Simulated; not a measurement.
How long does r²SCAN take for CHBrO?

CHBrO (SMILES O[C]Br) has 4 atoms, and is taken here as neutral and with spin multiplicity 3, which need not be its ground state. A run at the r²SCAN-D4/def2-SVP level (65 basis functions) took 4.5 s, on 1 thread of an Intel Xeon at 2.5 GHz (Skylake/Cascade Lake). Every run below took under ten seconds.

Neighbour distances: C–Br 1.85 Å, C–O 1.31 Å, O–H 0.98 Å. Single points, computed with an electronic-structure code. Settings: unrestricted. Hardware for each run: 1 thread of an Intel Xeon at 2.5 GHz (Skylake/Cascade Lake).

Method     Basis                    Energy (hartree)  Wall time  Notes
r²SCAN-D4  def2-SVP (65 functions)  −2687.48735       4.5 s      no search from other starts
HF         STO-3G (29 functions)    −2656.38449       0.99 s

No ratio is drawn from the two times, since the runs differ in settings.

The r²SCAN-D4/def2-SVP run was launched with:
    dft run input.yaml --threads 1 --pin off --max-ram 2610MiB --events-out events.jsonl --progress --plain --runs-dir runs

Times are wall-clock times, each measured once on a shared host, where other jobs can slow it. The program was a development build of December 2026, and later builds may differ in speed. Unless noted, its times include a search for a lower state from other starts. Results belong to these settings; their convergence is not shown here.
